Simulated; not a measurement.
# Timings for CH7LiN2Si: HF and r²SCAN

CH7LiN2Si has 12 atoms, and is taken here as neutral and with spin multiplicity 1. A run at the r²SCAN-D4/def2-SVP level (104 basis functions) finished in 2.2 s, on 2 threads of an Arm Neoverse V1.

Neighbour distances include: Si–N 1.76 to 1.79 Å, Li–Si 2.40 Å, C–N 1.44 Å, Li–N 2.42 Å. Single points, run with an electronic-structure code. Each one ran with 2 threads of an Arm Neoverse V1.
- r²SCAN-D4 (def2-SVP, 104 functions; no search from other starts): 2.2 s; energy −448.51611 hartree
- HF (STO-3G, 36 functions): 0.16 s; energy −441.91283 hartree

No ratio is drawn from the two times, since the runs differ in settings.

The r²SCAN-D4/def2-SVP run was launched with `dft run input.yaml --threads 2 --pin off --max-ram 4350MiB --events-out events.jsonl --progress --plain --runs-dir runs`.

Times are wall-clock times, each measured once on a shared host, where other jobs can slow it. The program was a development build of December 2026, and later builds may differ in speed. Unless noted, its times include a search for a lower state from other starts. The results hold for the settings shown, and need not be converged.
